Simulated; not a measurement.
# What HF and r²SCAN cost for C3H5In

C3H5In (SMILES [In][CH]1CC1) has 9 atoms, and is taken here as neutral and with spin multiplicity 1. A run at the r²SCAN-D4/def2-SVP level (93 basis functions) needed 2.6 s, on 2 threads of an Intel Xeon at 2.5 GHz (Skylake/Cascade Lake). Every run below took under ten seconds.

Neighbour distances: In–C 2.31 Å, C–C 1.49 to 1.52 Å, C–H 1.08 to 1.09 Å. Single points, computed with an electronic-structure code. Hardware for each run: 2 threads of an Intel Xeon at 2.5 GHz (Skylake/Cascade Lake).
- r²SCAN-D4 (def2-SVP, 93 functions; no search from other starts; core potential): 2.6 s; energy −307.31883 hartree, HOMO–LUMO gap 2.75 eV
- HF (STO-3G, 47 functions): 1.1 s; energy −5797.91087 hartree

No ratio is drawn from the two times, since the runs differ in settings.

The r²SCAN-D4/def2-SVP run was launched with `dft run input.yaml --threads 2 --pin off --max-ram 4350MiB --events-out events.jsonl --progress --plain --runs-dir runs`.

Each time is the wall time of a single run on a host shared with other jobs, which makes it rough. The times of the program are those of a development build of December 2026. Unless noted, its times include a search for a lower state from other starts. Results belong to these settings; their convergence is not shown here.
